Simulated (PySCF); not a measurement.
The cost of calculations on C2H6OSSi

C2H6OSSi (SMILES CC(=S)O[SiH3]) has 11 atoms, and is taken here as neutral and with spin multiplicity 1. A run at the MP2/cc-pVDZ level (108 basis functions) took 3.6 s in PySCF, on 1 thread of an Arm Neoverse V1.

Neighbour distances include: C–S 1.63 Å, Si–O 1.64 Å, C–O 1.32 Å, C–C 1.49 Å. Single points, computed with PySCF 2.14.0.

Method   Basis                     Energy (hartree)  Correlation energy (hartree)  HOMO–LUMO gap (eV)  Dipole (D)  Wall time  Hardware                         Notes
TPSS     6-31G (65 functions)      −842.65758        –                             3.00                4.96        60 s       1 thread, Intel Xeon at 2.7 GHz  also forces
HF       def2-SVP (108 functions)  −840.23162        –                             11.60               4.51        16 s       1 thread, Intel Xeon at 2.7 GHz  also forces
B3LYP    6-31G* (95 functions)     −842.73965        –                             4.48                4.36        49 s       1 thread, Intel Xeon at 2.7 GHz  Cartesian functions; also forces
PBE0     def2-SVP (108 functions)  −841.96544        –                             4.90                4.06        47 s       1 thread, Intel Xeon at 2.7 GHz  also forces
MP2      cc-pVDZ (108 functions)   −841.25633        −0.68526                      –                   –           3.6 s      1 thread, Arm Neoverse V1        13 frozen orbitals
CCSD(T)  STO-3G (39 functions)     −831.19094        −0.28648                      –                   –           2.3 s      1 thread, Intel Xeon at 2.7 GHz  13 frozen orbitals

At the same numerical settings on the same kind of machine, PBE0/def2-SVP took about 3.0 times as long as HF/def2-SVP. No ratio to HF/def2-SVP is drawn for B3LYP/6-31G*, MP2/cc-pVDZ or CCSD(T)/STO-3G, since the runs differ in hardware or settings.

The MP2/cc-pVDZ run was launched with:
    OMP_NUM_THREADS=1 python run.py

Each time is the wall time of a single run on a shared host, where other jobs can slow it. The results hold for the settings shown, and need not be converged.
